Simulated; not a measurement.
# NaCdF3 at 3 levels of theory: results, times and hardware

The system is a crystal of composition NaCdF3. A run at the HSE06 level (5 atoms, 4×4×4 k mesh) took 17 s, on 4 threads of an Arm Neoverse V1. Every run below took under a minute.

Cell: 5 atoms, space group Pm-3m, edges of 4.355 Å, angles of 90°, 16.52 Å³ per atom. Single points with forces and stress, computed with an electronic-structure code. Settings: no spin polarisation.

| Method | Basis | k mesh | Gap (eV) | Pressure (GPa) | Wall time | Hardware | Notes |
| --- | --- | --- | --- | --- | --- | --- | --- |
| PBE | PAW, 420 eV | 6×6×6 | 2.57 | 2.7 | 1.4 s | 2 threads, Arm Neoverse V2 | also bands on a path |
| r²SCAN | PAW, 500 eV | 4×4×4 | 3.27 | 0.0 | 1.6 s | 4 threads, Arm Neoverse V1 |  |
| HSE06 | PAW, 420 eV | 4×4×4 | 4.49 | 0.9 | 17 s | 4 threads, Arm Neoverse V1 | also fields on a grid |

No ratio to PBE is drawn for r²SCAN or HSE06, since the runs differ in hardware and settings.

The HSE06 run was launched with `dft run input.yaml --threads 4 --pin off --max-ram 4608MiB --backend cpu --events-out ev --progress --plain --runs-dir out`.

Times are wall-clock times, each measured once on a shared host, where other jobs can slow it. The program was a development build of December 2026, and later builds may differ in speed. Gaps are read on the k mesh, which can miss the band edges. The results hold for the settings shown, and need not be converged.
